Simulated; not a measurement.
# Timings for C4H6O3Se: r²SCAN, CCSD(T) and more

C4H6O3Se (SMILES O=COC1OCC[Se]1) has 14 atoms, and is taken here as neutral and with spin multiplicity 1. A run at the CCSD(T)/def2-SVP level (160 basis functions) needed 90 s, on 4 threads of an Arm Neoverse V1. Every run below took under five minutes.

Neighbour distances: C–Se 1.98 to 2.01 Å, C–O 1.20 to 1.44 Å, C–C 1.53 Å, C–H 1.10 to 1.11 Å. Single points, run with an electronic-structure code. Each run used 4 threads of an Arm Neoverse V1.

| Method | Basis | Energy (hartree) | Correlation energy (hartree) | Wall time | Notes |
| --- | --- | --- | --- | --- | --- |
| MP2 | def2-TZVPP (349 functions) | −2781.16180 | −1.62458 | 14 s | 16 frozen orbitals |
| CCSD(T) | def2-SVP (160 functions) | −2780.19135 | −1.40135 | 90 s | 16 frozen orbitals |

No ratio is drawn from the two times, since the runs differ in settings.

Another geometry was used too. Neighbour distances: C–Se 1.98 to 2.00 Å, C–O 1.20 to 1.43 Å, C–C 1.52 Å, C–H 1.09 to 1.10 Å. Single point, computed with an electronic-structure code. Settings: def2-SVP (160 functions); no search from other starts. r²SCAN-D4 took 3.3 s on 4 threads of an Arm Neoverse V1. Result: energy −2782.46860 hartree.

The CCSD(T)/def2-SVP run was launched with `dft run input.yaml --threads 4 --pin off --max-ram 7830MiB --events-out events.jsonl --progress --plain --runs-dir runs`.

Times are wall-clock times, each measured once on a host shared with other jobs, which makes it rough. The times of the program are those of a development build of December 2026. Unless noted, its times include a search for a lower state from other starts. The results hold for the settings shown, and need not be converged.
